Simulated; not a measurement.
# How long does RPA@PBE take for Rb7?

Rb7 has 7 atoms, and is taken here with a charge of −1 and with spin multiplicity 1. A run at the RPA@PBE/def2-TZVPD level (231 basis functions) took 20 s, on 4 threads of an Arm Neoverse V1, building on an earlier run.

Neighbour distances: Rb–Rb 4.65 to 5.39 Å. Single points, computed with an electronic-structure code. Settings: def2-TZVPD (231 functions); no search from other starts; core potential; started from an earlier run. Each run used 4 threads of an Arm Neoverse V1.

| Method | Energy (hartree) | Correlation energy (hartree) | HOMO–LUMO gap (eV) | Wall time | Notes |
| --- | --- | --- | --- | --- | --- |
| PBE | −168.72737 | – | 0.55 | 10 s | also forces |
| B97M-V | −168.87724 | – | 0.47 | 46 s |  |
| r²SCAN | −168.80150 | – | 0.61 | 18 s |  |
| HF | −166.62407 | – | 2.49 | 3.9 s |  |
| PBE0 | −168.71265 | – | 1.12 | 12 s |  |
| r²SCANh | −168.76251 | – | 0.82 | 19 s |  |
| MP2 | −167.23342 | −0.60934 | – | 7.5 s | no frozen orbitals |
| RPA@PBE | −167.59337 | −0.99147 | – | 20 s | no frozen orbitals |

No ratio to PBE is drawn for the higher levels, since the runs differ in settings.

The RPA@PBE run was launched with `dft run in.yaml --threads 4 --pin off --events-out ev --progress --plain --max-ram 4787MiB`.

Times are wall-clock times, each measured once on a shared host, where other jobs can slow it. The times of the program are those of a development build of December 2026. Results belong to these settings; their convergence is not shown here.
